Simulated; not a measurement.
# How long does CCSD(T) take for CF3NOTi?

CF3NOTi (SMILES O=C=[N][Ti]([F])([F])[F]) has 7 atoms, and is taken here as neutral and with spin multiplicity 1. A run at the CCSD(T)/def2-TZVPP level (250 basis functions) finished in 9.3 min, on 4 threads of an Arm Neoverse V1.

Neighbour distances: Ti–F 1.74 Å, Ti–N 1.86 Å, C–O 1.16 Å, C–N 1.20 Å. Single points, run with an electronic-structure code. Each run used 4 threads of an Arm Neoverse V1.

| Method | Basis | Energy (hartree) | Correlation energy (hartree) | HOMO–LUMO gap (eV) | Dipole (D) | Wall time | Notes |
| --- | --- | --- | --- | --- | --- | --- | --- |
| BLYP-D4 | def2-TZVPP (250 functions) | −1317.60043 | – | 4.08 | – | 3.5 s |  |
| revPBE-D4 | def2-TZVPP (250 functions) | −1317.36102 | – | 4.13 | – | 3.2 s |  |
| B97M-V | def2-TZVPP (250 functions) | −1317.23037 | – | 4.50 | – | 12 s |  |
| r²SCAN-D4 | def2-TZVPP (250 functions) | −1317.35900 | – | 4.47 | 0.04 | 7.5 s | also forces |
| HSE06-D4 | def2-TZVPP (250 functions) | −1316.87329 | – | 5.60 | – | 6.5 s |  |
| LC-ωPBE | def2-TZVPP (250 functions) | −1317.10360 | – | 11.24 | – | 4.4 s |  |
| PBE0-D4 | def2-TZVPP (250 functions) | −1316.90091 | – | 6.38 | – | 5.5 s |  |
| PBE-QIDH | def2-TZVPP (250 functions) | −1316.71350 | – | – | – | 10 s | 11 frozen orbitals |
| MP2 | def2-QZVPP (435 functions) | −1316.30057 | −1.88363 | – | – | 33 s | 11 frozen orbitals |
| RPA@PBE | def2-TZVPP (250 functions) | −1316.83392 | −2.61199 | – | – | 14 s | 11 frozen orbitals |
| CCSD(T) | def2-TZVPP (250 functions) | −1316.18196 | −1.80103 | – | – | 9.3 min | 11 frozen orbitals |

At the same numerical settings on the same kind of machine, PBE-QIDH/def2-TZVPP took about 2.9 times as long as BLYP-D4/def2-TZVPP, RPA@PBE/def2-TZVPP about 3.9 times and CCSD(T)/def2-TZVPP about 160 times. No ratio to BLYP-D4/def2-TZVPP is drawn for r²SCAN-D4/def2-TZVPP, HSE06-D4/def2-TZVPP or MP2/def2-QZVPP, because of different settings or possibly different loads on the hosts.

The CCSD(T)/def2-TZVPP run was launched with `dft run in.yaml --threads 4 --pin off --events-out ev --progress --plain --max-ram 11315MiB`.

Each time is the wall time of a single run on a shared host, where other jobs can slow it. The times of the program are those of a development build of December 2026. Unless noted, its times include a search for a lower state from other starts. The results hold for the settings shown, and need not be converged.
